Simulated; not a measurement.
C2H6BeGe at 2 levels of theory: results, times and hardware

C2H6BeGe has 10 atoms, and is taken here as neutral and with spin multiplicity 1. A run at the r²SCAN-D4/def2-SVP level (99 basis functions) needed 2.1 s, on 2 threads of an Arm Neoverse V1. Every run below took under ten seconds.

Neighbour distances include: Ge–C 1.98 Å, Be–Ge 2.45 Å, C–C 1.34 Å, Be–C 2.00 Å. Single points, run with an electronic-structure code. Each run used 2 threads of an Arm Neoverse V1.

Method     Basis                    Energy (hartree)  Wall time  Notes
r²SCAN-D4  def2-SVP (99 functions)  −2171.04857       2.1 s      no search from other starts
HF         STO-3G (39 functions)    −2144.35870       0.20 s

No cost ratio is given, since the runs differ in settings.

The r²SCAN-D4/def2-SVP run was launched with:
    dft run input.yaml --threads 2 --pin off --max-ram 4350MiB --events-out events.jsonl --progress --plain --runs-dir runs

Each time is the wall time of a single run on a host shared with other jobs, which makes it rough. The times of the program are those of a development build of December 2026. Unless noted, its times include a search for a lower state from other starts. Results belong to these settings; their convergence is not shown here.
